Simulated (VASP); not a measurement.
# PrBr3 at 2 levels of theory: results, times and hardware

The system is a crystal of composition PrBr3. A run at the PBE0 level (4 atoms, 4×4×4 k mesh) took 96 min in VASP, with 4 MPI ranks on an Intel Xeon Platinum 8375C (Ice Lake).

Cell: 4 atoms, space group Pm-3m, edges of 5.836 Å, angles of 90°, 49.68 Å³ per atom. Single points, run with VASP 6.6.1. Settings: a 4×4×4 k mesh; no spin polarisation.

| Method | Basis | Gap (eV) | Pressure (GPa) | Wall time | Hardware |
| --- | --- | --- | --- | --- | --- |
| PBE | PAW (Br, Pr_3), 500 eV | 3.16 | −0.1 | 46 s | 1 MPI rank, AMD EPYC (Zen 5) |
| PBE0 | PAW (Br, Pr), 520 eV | 2.71 | −1.1 | 96 min | 4 MPI ranks, Intel Xeon Platinum 8375C (Ice Lake) |

No cost ratio is given, since the runs differ in hardware and settings. The time of PBE0 includes a first step with PBE, which took 66 s.

Each step of the PBE0 run was launched with `mpirun -np 4 vasp_std > vasp.out`.

Times are wall-clock times, each measured once on a host shared with other jobs, which makes it rough. Gaps are read on the k mesh, which can miss the band edges. Results belong to these settings; their convergence is not shown here.
